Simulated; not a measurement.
# What PBE and HSE06 cost for W17HS36

The system is a supercell of composition W17HS36. A run at the HSE06 level (54 atoms, 1×1×1 shifted k mesh) took 11 min, on 8 threads of an Arm Neoverse V2, building on an earlier run.

Cell: 54 atoms, edges of 9.381, 9.381 and 12.165 Å, angles of 90°, 90° and 120°, 17.17 Å³ per atom. Single points with forces, computed with an electronic-structure code. Settings: a 1×1×1 shifted k mesh; spin-polarised; total moment held. Each run used 8 threads of an Arm Neoverse V2.

| Method | Basis | Gap (eV) | Largest force (eV/Å) | Net moment (μB) | Wall time | Notes |
| --- | --- | --- | --- | --- | --- | --- |
| PBE | PAW (an earlier set), 550 eV | 0.21 | 0.025 | 1.00 | 40 s |  |
| r²SCAN | PAW (an earlier set), 500 eV | 0.30 | 0.325 | 1.00 | 81 s |  |
| HSE06 | PAW (an earlier set), 420 eV | – | 0.557 | – | 11 min | started from an earlier run; also populations, field gradients and analysis of states |

No ratio to PBE is drawn for r²SCAN or HSE06, since the runs differ in settings. At one k point in this cell, the results of HSE06 may be off.

The HSE06 run was launched with `dft run input.yaml --threads 8 --pin off --max-ram 18841MiB --backend cpu --events-out ev --progress --plain --runs-dir out`.

Times are wall-clock times, each measured once on a shared host, where other jobs can slow it. The program was a development build of December 2026, and later builds may differ in speed. With spin, its times can include a search for a lower state. Gaps lie between the cell's highest filled and lowest empty level on the k mesh. The 1×1×1 mesh is coarse, and a denser one would cost more. The results hold for the settings shown, and need not be converged.
